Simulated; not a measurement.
GeH2Cl at 2 levels of theory: results, times and hardware

GeH2Cl (SMILES [Cl][GeH2+]) has 4 atoms, and is taken here with a charge of +1 and with spin multiplicity 3, which need not be its ground state. A run at the PBE0/def2-TZVPD level (118 basis functions) finished in 7.5 s, on 1 thread of an Arm Neoverse V2. Every run below took under ten seconds.

Neighbour distances: Ge–Cl 2.07 Å, Ge–H 1.54 Å. Single point, computed with an electronic-structure code. Settings: def2-TZVPD (118 functions); unrestricted. PBE0 took 7.5 s on 1 thread of an Arm Neoverse V2. Result: energy −2537.55097 hartree.

Another geometry was used too. Neighbour distances: Ge–Cl 2.02 Å, Ge–H 1.54 Å. Single point, computed with an electronic-structure code. Settings: def2-SVP (60 functions); unrestricted; no search from other starts. r²SCAN-D4 took 3.6 s on 1 thread of an Intel Xeon at 2.5 GHz (Skylake/Cascade Lake). Result: energy −2537.50544 hartree.

The PBE0/def2-TZVPD run was launched with:
    dft run input.yaml --threads 1 --pin off --max-ram 2610MiB --events-out events.jsonl --progress --plain --runs-dir runs

Times are wall-clock times, each measured once on a host shared with other jobs, which makes it rough. The times of the program are those of a development build of December 2026. Unless noted, its times include a search for a lower state from other starts. The results hold for the settings shown, and need not be converged.
